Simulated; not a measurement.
Timings for NaHSeS: PBE, CCSD(T) and more

NaHSeS has 4 atoms, and is taken here as neutral and with spin multiplicity 1. A run at the CCSD(T)/def2-TZVPP level (136 basis functions) needed 9.5 s, on 2 threads of an Intel Xeon 6975P-C (Granite Rapids). Every run below took under ten seconds.

Neighbour distances: Se–S 2.22 Å, Na–Se 2.85 Å, Na–S 2.52 Å, Se–H 1.48 Å. Single points, computed with an electronic-structure code. Settings: def2-TZVPP (136 functions). Each run used 2 threads of an Intel Xeon 6975P-C (Granite Rapids).

Method     Energy (hartree)  Correlation energy (hartree)  HOMO–LUMO gap (eV)  Wall time  Notes
PBE-D4     −2962.05707       –                             –                   1.1 s
r²SCAN-D4  −2962.63363       –                             –                   1.9 s
B3LYP-D4   −2962.77236       –                             –                   1.4 s
PBE0-D4    −2962.17910       –                             3.56                1.4 s
ωB97M-V    −2962.52773       –                             –                   4.3 s
CCSD(T)    −2960.53962       −0.66946                      –                   9.5 s      15 frozen orbitals

With matching settings and hardware, r²SCAN-D4 took about 1.7 times as long as PBE-D4, ωB97M-V about 3.7 times and CCSD(T) about 8.3 times.

The CCSD(T) run was launched with:
    dft run in.yaml --threads 2 --pin off --events-out ev --progress --plain --max-ram 4352MiB

Times are wall-clock times, each measured once on a host shared with other jobs, which makes it rough. The times of the program are those of a development build of December 2026. Unless noted, its times include a search for a lower state from other starts. The results hold for the settings shown, and need not be converged.
